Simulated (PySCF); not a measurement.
Timings for TbN2H4: PBE and CAM-B3LYP

TbN2H4 has 7 atoms, and is taken here with a charge of +1 and with spin multiplicity 1. A run at the CAM-B3LYP level (81 basis functions) needed 7.7 s in PySCF, on 2 threads of an Intel Xeon Platinum 8259CL (Cascade Lake), building on an earlier run.

Neighbour distances: Tb–N 2.08 Å, Tb–H 2.79 Å, N–H 1.02 Å. Single points with forces, run with PySCF 2.14.0. Settings: Tb lcecp-1-SVP with ECP54, N def2-SVP, H def2-SVP (81 functions); density fitting; 8 f electrons in the core, outside the multiplicity; started from an earlier run. Each run used 2 threads of an Intel Xeon Platinum 8259CL (Cascade Lake).

Method     Energy (hartree)  HOMO–LUMO gap (eV)  Wall time
PBE        −148.02594        3.02                7.0 s
CAM-B3LYP  −148.05757        7.01                7.7 s

No ratio is drawn from the two times, because of a start from an earlier run.

The CAM-B3LYP run was launched with:
    OMP_NUM_THREADS=2 python run.py

Times are wall-clock times, each measured once on a shared host, where other jobs can slow it. Results belong to these settings; their convergence is not shown here.
